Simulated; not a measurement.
Timings for HgCdTe2: PBEsol and HSE06

The system is a periodic cell of composition HgCdTe2. A run at the HSE06 level (64 atoms, 1×1×1 shifted k mesh) finished in 2.4 min, on one NVIDIA H100 GPU and 4 threads of an AMD EPYC 7R13 (Zen 3). Every run below took under five minutes.

Cell: 64 atoms, edges of 13.000 Å, angles of 90°, 34.33 Å³ per atom. Single point with forces, populations and analysis of states, run with an electronic-structure code. Settings: plane waves to 420 eV with PAW; a 1×1×1 shifted k mesh; no spin polarisation; symmetry off. HSE06 took 2.4 min on one NVIDIA H100 GPU and 4 threads of an AMD EPYC 7R13 (Zen 3). Result: gap 1.92 eV, largest force 0.059 eV/Å.

Starting cell: 64 atoms, edges of 12.999 Å, angles of 90°, 34.32 Å³ per atom. Relaxation of the atoms and part of the cell, computed with an electronic-structure code. Further output: populations. Settings: plane waves to 420 eV with PAW; a 1×1×1 shifted k mesh; no spin polarisation; symmetry off. PBEsol took 10 s on one NVIDIA H100 GPU and 4 threads of an AMD EPYC 7R13 (Zen 3). Result: relaxed volume 34.33 Å³/atom, gap 1.15 eV.

The HSE06 run was launched with:
    dft run in.yaml --threads 4 --pin off --max-ram 42750MiB --runs-dir r --events-out ev --progress --plain --backend cuda --devices 0, --max-vram 37GiB

Times are wall-clock times, each measured once on a host shared with other jobs, which makes it rough. Other jobs may have used the GPU too. The program was a development build of December 2026, and later builds may differ in speed. Gaps are read on the k mesh, which can miss the band edges. Results belong to these settings; their convergence is not shown here.
